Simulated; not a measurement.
# Timings for Zr4VSe: PBE and r²SCAN

The system is a crystal of composition Zr4VSe. A run at the r²SCAN level (12 atoms, 6×6×6 k mesh) finished in 66 s, on 1 thread of an Intel Xeon 6975P-C (Granite Rapids). Every run below took under five minutes.

Cell: 12 atoms, space group P4/mcc, edges of 6.417, 6.417 and 6.035 Å, angles of 90°, 20.71 Å³ per atom. Single points with forces and stress, run with an electronic-structure code. Settings: a 6×6×6 k mesh; no spin polarisation. Each one ran with 1 thread of an Intel Xeon 6975P-C (Granite Rapids).

| Method | Basis | Gap (eV) | Pressure (GPa) | Largest force (eV/Å) | Wall time | Notes |
| --- | --- | --- | --- | --- | --- | --- |
| PBE | PAW, 420 eV | none | 0.0 | 0.003 | 2.1 min | also bands on a path, DOS, populations and fields on a grid |
| r²SCAN | PAW, 500 eV | none | −0.3 | 0.044 | 66 s |  |

No ratio is drawn from the two times, since the runs differ in settings.

The r²SCAN run was launched with `dft run input.yaml --threads 1 --pin off --max-ram 2560MiB --backend cpu --events-out ev --progress --plain --runs-dir out`.

Times are wall-clock times, each measured once on a host shared with other jobs, which makes it rough. The times of the program are those of a development build of December 2026. The results hold for the settings shown, and need not be converged.
